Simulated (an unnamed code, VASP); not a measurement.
Timings for NaZnCl3: PBE, HSE06 and more

The system is a crystal of composition NaZnCl3. A run at the HSE06 level (5 atoms, 4×4×4 k mesh) needed 7.6 min in VASP, with 4 MPI ranks on an Intel Xeon Platinum 8375C (Ice Lake).

Cell: 5 atoms, space group Pm-3m, edges of 4.858 Å, angles of 90°, 22.93 Å³ per atom. Single points, run with VASP 6.6.1. Settings: no spin polarisation.

Method  Basis                        k mesh  Gap (eV)  Pressure (GPa)  Wall time  Hardware                                           Notes
PBE     PAW (Cl, Na_pv, Zn), 520 eV  6×6×6   1.69      1.3             25 s       1 MPI rank, Intel Xeon 6975P-C (Granite Rapids)    also fields on a grid
r²SCAN  PAW (Cl, Na_pv, Zn), 550 eV  4×4×4   2.35      0.0             2.0 min    1 MPI rank, AMD EPYC (Zen 4)                       also fields on a grid
HSE06   PAW (Cl, Na_pv, Zn), 520 eV  4×4×4   3.17      0.7             7.6 min    4 MPI ranks, Intel Xeon Platinum 8375C (Ice Lake)  PRECFOCK = Fast

No ratio to PBE is drawn for r²SCAN or HSE06, since the runs differ in hardware and settings. The times of r²SCAN and HSE06 include a first step with PBE, which took 26 s and 7.9 s.

Starting cell: 5 atoms, space group Pm-3m, edges of 4.825 Å, angles of 90°, 22.46 Å³ per atom. Relaxation of cell and atoms, run with the unnamed code. Further output: fields on a grid. Settings: plane waves to 500 eV with PAW; a 6×6×6 k mesh; no spin polarisation; r²SCAN+rVV10 on 2 threads of an AMD EPYC 7R13 (Zen 3). Result: relaxed volume 22.58 Å³/atom, gap 2.36 eV.

Each step of the HSE06 run was launched with:
    mpirun -np 4 vasp_std > vasp.out

Times are wall-clock times, each measured once on a host shared with other jobs, which makes it rough. The unnamed code was a development build of December 2026. Gaps are read on the k mesh, which can miss the band edges. The results hold for the settings shown, and need not be converged.
